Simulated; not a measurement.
# Timings for Mo2O2: PBE, PBE0 and more

Mo2O2 has 4 atoms, and is taken here with a charge of +1 and with spin multiplicity 2. A run at the PBE0-D4/def2-TZVP level (142 basis functions) needed 11 s, on 4 threads of an Arm Neoverse V2, building on an earlier run.

Neighbour distances: Mo–Mo 2.65 Å, Mo–O 1.65 to 2.01 Å. Single points, run with an electronic-structure code. Settings: def2-TZVP (142 functions); unrestricted; no search from other starts; core potential; started from an earlier run. Hardware for each run: 4 threads of an Arm Neoverse V2.

| Method | Energy (hartree) | Wall time | Notes |
| --- | --- | --- | --- |
| PBE-D4 | −286.56066 | 4.0 s | also forces |
| r²SCAN-D4 | −286.64063 | 16 s |  |
| HF | −284.60482 | 4.2 s |  |
| PBE0-D4 | −286.44451 | 11 s |  |
| ωB97M-V | −286.38894 | 51 s |  |

No ratio to PBE-D4 is drawn for r²SCAN-D4, PBE0-D4 or ωB97M-V, since the runs differ in settings. ⟨S²⟩ of the unrestricted determinant reaches 3.63, against 0.75 for a pure spin state.

The PBE0-D4 run was launched with `dft run in.yaml --threads 4 --pin off --events-out ev --progress --plain --max-ram 3916MiB`.

Each time is the wall time of a single run on a shared host, where other jobs can slow it. The program was a development build of December 2026, and later builds may differ in speed. The results hold for the settings shown, and need not be converged.
